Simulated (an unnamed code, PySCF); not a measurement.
# C5H2BrClO2 at 4 levels of theory: results, times and hardware

C5H2BrClO2 (SMILES O=C(Br)c1ccc(Cl)o1) has 11 atoms, and is taken here as neutral and with spin multiplicity 1. A run at the CCSD(T)/def2-SVP level (158 basis functions) needed 78 s in the unnamed code, on 4 threads of an Arm Neoverse V1.

Neighbour distances include: C–Br 2.00 Å, C–Cl 1.70 Å, C–O 1.20 to 1.38 Å, C–C 1.39 to 1.45 Å. Single points, run with the unnamed code. Each run used 4 threads of an Arm Neoverse V1.
- MP2 (def2-TZVPP, 335 functions; 21 frozen orbitals): 15 s; energy −3373.94958 hartree, correlation energy −1.70585 hartree
- CCSD(T) (def2-SVP, 158 functions; 21 frozen orbitals): 78 s; energy −3372.82776 hartree, correlation energy −1.45540 hartree

No ratio is drawn from the two times, since the runs differ in settings.

Another geometry was used too. Neighbour distances include: C–Br 1.96 Å, C–Cl 1.69 Å, C–O 1.19 to 1.36 Å, C–C 1.38 to 1.43 Å. TDDFT calculation with polarisability, computed with PySCF 2.14.0 (with in-house routines). Settings: def2-SVPD (230 functions); density fitting; PBE0 (6 singlets and 2 triplets). Result: lowest singlet excitation 4.20 eV, HOMO–LUMO gap 5.08 eV.

Another geometry was used too. Neighbour distances include: C–Br 1.97 Å, C–Cl 1.69 Å, C–O 1.18 to 1.36 Å, C–C 1.38 to 1.44 Å. Single point, run with the unnamed code. Settings: def2-SVP (158 functions); no search from other starts. r²SCAN-D4 took 2.7 s on 4 threads of an Arm Neoverse V1. Result: energy −3375.59819 hartree.

The CCSD(T)/def2-SVP run was launched with `dft run input.yaml --threads 4 --pin off --max-ram 7830MiB --events-out events.jsonl --progress --plain --runs-dir runs`.

Times are wall-clock times, each measured once on a host shared with other jobs, which makes it rough. The times of the unnamed code are those of a development build of December 2026. Unless noted, its times include a search for a lower state from other starts. Results belong to these settings; their convergence is not shown here.
